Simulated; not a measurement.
# What PBEsol and HSE06 cost for Nb2In30As32

The system is a supercell of composition Nb2In30As32. A run at the HSE06 level (64 atoms, 1×1×1 shifted k mesh) took 1.8 min, on one NVIDIA GB200 GPU and 8 threads of an Arm Neoverse V2. Every run below took under five minutes.

Cell: 64 atoms, edges of 12.175 Å, angles of 90°, 28.20 Å³ per atom. Single point with forces, populations and analysis of states, computed with an electronic-structure code. Settings: plane waves to 420 eV with PAW; a 1×1×1 shifted k mesh; spin-polarised; symmetry off. HSE06 took 1.8 min on one NVIDIA GB200 GPU and 8 threads of an Arm Neoverse V2. Result: largest force 0.395 eV/Å.

At one k point in this cell, the results of HSE06 may be off.

Starting cell: 64 atoms, edges of 12.175 Å, angles of 90°, 28.20 Å³ per atom. Its atoms' positions may differ from those above. Relaxation of the atoms, run with an electronic-structure code. Further output: populations. Settings: plane waves to 420 eV with PAW; a 1×1×1 shifted k mesh; no spin polarisation; symmetry off. PBEsol took 6.8 s on one NVIDIA GB200 GPU and 8 threads of an Arm Neoverse V2. Result: gap 0.04 eV.

The HSE06 run was launched with `dft run in.yaml --threads 8 --pin off --max-ram 118750MiB --runs-dir r --events-out ev --progress --plain --backend cuda --devices 0, --max-vram 170GiB`.

Times are wall-clock times, each measured once on a host shared with other jobs, which makes it rough. Other jobs may have used the GPU too. The program was a development build of December 2026, and later builds may differ in speed. With spin, its times can include a search for a lower state. Gaps lie between the cell's highest filled and lowest empty level on the k mesh. The results hold for the settings shown, and need not be converged.
